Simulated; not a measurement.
The cost of calculations on C4H5F3Si

C4H5F3Si (SMILES FC(F)(F)C1=CC[SiH2]1) has 13 atoms, and is taken here as neutral and with spin multiplicity 1. A run at the r²SCAN-D4/def2-SVP level (141 basis functions) finished in 1.8 s, on 4 threads of an Arm Neoverse V2. Every run below took under ten seconds.

Neighbour distances include: Si–C 1.90 to 1.94 Å, C–F 1.35 Å, C–C 1.34 to 1.50 Å, Si–H 1.46 Å. Single points, run with an electronic-structure code. Each run used 4 threads of an Arm Neoverse V2.

Method     Basis                     Energy (hartree)  Wall time  Notes
r²SCAN-D4  def2-SVP (141 functions)  −743.74609        1.8 s      no search from other starts
HF         STO-3G (49 functions)     −732.21837        0.16 s

No cost ratio is given, since the runs differ in settings.

The r²SCAN-D4/def2-SVP run was launched with:
    dft run input.yaml --threads 4 --pin off --max-ram 7830MiB --events-out events.jsonl --progress --plain --runs-dir runs

Times are wall-clock times, each measured once on a shared host, where other jobs can slow it. The program was a development build of December 2026, and later builds may differ in speed. Unless noted, its times include a search for a lower state from other starts. The results hold for the settings shown, and need not be converged.
